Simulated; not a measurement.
# Mg33O31: results and run times by method

The system is a supercell of composition Mg33O31 with a charge of +1 per cell. A run at the HSE06 level (64 atoms, 1×1×1 shifted k mesh) needed 30 s, on one NVIDIA GB300 GPU and 8 threads of an Arm Neoverse V2.

Cell: 64 atoms, edges of 8.429 Å, angles of 90°, 9.36 Å³ per atom. Single points with forces, populations and analysis of states, computed with an electronic-structure code. Settings: a 1×1×1 shifted k mesh; spin-polarised; symmetry off.

| Method | Basis | Gap (eV) | Largest force (eV/Å) | Net moment (μB) | Wall time | Hardware |
| --- | --- | --- | --- | --- | --- | --- |
| LDA | PAW, 420 eV | 0.39 | 0.191 | 1.00 | 8.1 s | 1 × NVIDIA H100 + 2 threads, AMD EPYC 7R13 (Zen 3) |
| PBE | PAW, 420 eV | 0.69 | 0.144 | 1.00 | 7.6 s | 1 × NVIDIA H100 + 2 threads, AMD EPYC 7R13 (Zen 3) |
| r²SCAN | PAW, 500 eV | 1.07 | 0.141 | 1.00 | 11 s | 1 × NVIDIA H100 + 2 threads, AMD EPYC 7R13 (Zen 3) |
| HSE06 | PAW, 420 eV | 1.50 | 0.141 | 1.00 | 30 s | 1 × NVIDIA GB300 + 8 threads, Arm Neoverse V2 |
| PBE0 | PAW, 420 eV | 2.24 | 0.147 | 1.00 | 36 s | 1 × NVIDIA H100 + 2 threads, AMD EPYC 7R13 (Zen 3) |

No ratio to PBE is drawn for r²SCAN, HSE06 or PBE0, because of different hardware or settings or searches for a lower state. The gap is 0.81 eV wider with HSE06 than with PBE.

The HSE06 run was launched with `dft run in.yaml --threads 8 --pin off --max-ram 118750MiB --runs-dir r --events-out ev --progress --plain --backend cuda --devices 0,`.

Each time is the wall time of a single run on a host shared with other jobs, which makes it rough. Other jobs may have used the GPU too. The times of the program are those of a development build of December 2026. With spin, its times can include a search for a lower state. Gaps lie between the cell's highest filled and lowest empty level on the k mesh. The 1×1×1 mesh is coarse, and a denser one would cost more. The results hold for the settings shown, and need not be converged.
